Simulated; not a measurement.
# What RPBE and PBE0 cost for Be2S

Be2S has 3 atoms, and is taken here as neutral and with spin multiplicity 3, which need not be its ground state. A geometry optimisation at the PBE0-D4/def2-TZVP level (75 basis functions) finished in 4.7 s, on 4 threads of an Arm Neoverse V1.

Neighbour distances at the start: Be–S 1.91 Å, Be–Be 1.92 Å. Geometry optimisation, run with an electronic-structure code. Settings: def2-TZVP (75 functions); unrestricted; no search from other starts. PBE0-D4 took 4.7 s on 4 threads of an Arm Neoverse V1. Result: energy −427.46947 hartree, dipole 0.26 D.

The geometry is the same as at the start above. Single point with forces, computed with an electronic-structure code. Settings: 6-31G* (46 functions); unrestricted; no search from other starts. RPBE-D3(BJ) took 0.45 s on 4 threads of an Arm Neoverse V1. Result: energy −427.60940 hartree, dipole 0.42 D.

The PBE0-D4/def2-TZVP run was launched with `dft run in.yaml --threads 4 --pin off --events-out ev --progress --plain --max-ram 3916MiB`.

Each time is the wall time of a single run on a host shared with other jobs, which makes it rough. The program was a development build of December 2026, and later builds may differ in speed. Results belong to these settings; their convergence is not shown here.
